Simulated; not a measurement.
How long does r²SCAN take for Ga5As4?

Ga5As4 has 9 atoms, and is taken here as neutral and with spin multiplicity 4, which need not be its ground state. A run at the r²SCAN-D4/def2-SVP level (288 basis functions) finished in 67 s, on 6 threads of an Intel Xeon at 2.5 GHz, building on an earlier run.

Neighbour distances: As–As 2.39 to 2.65 Å, Ga–As 2.52 to 2.90 Å, Ga–Ga 2.51 to 3.00 Å. Single points, computed with an electronic-structure code. Settings: def2-SVP (288 functions); unrestricted; no search from other starts; started from an earlier run. Each one ran with 6 threads of an Intel Xeon at 2.5 GHz.

Method     Energy (hartree)  Wall time
PBE-D4     −18562.94593      22 s
r²SCAN-D4  −18565.64117      67 s

No cost ratio is given, because of a start from an earlier run.

The r²SCAN-D4 run was launched with:
    dft run in.yaml --threads 6 --pin off --events-out ev --progress --plain --max-ram 7833MiB

Times are wall-clock times, each measured once on a host shared with other jobs, which makes it rough. The program was a development build of December 2026, and later builds may differ in speed. The results hold for the settings shown, and need not be converged.
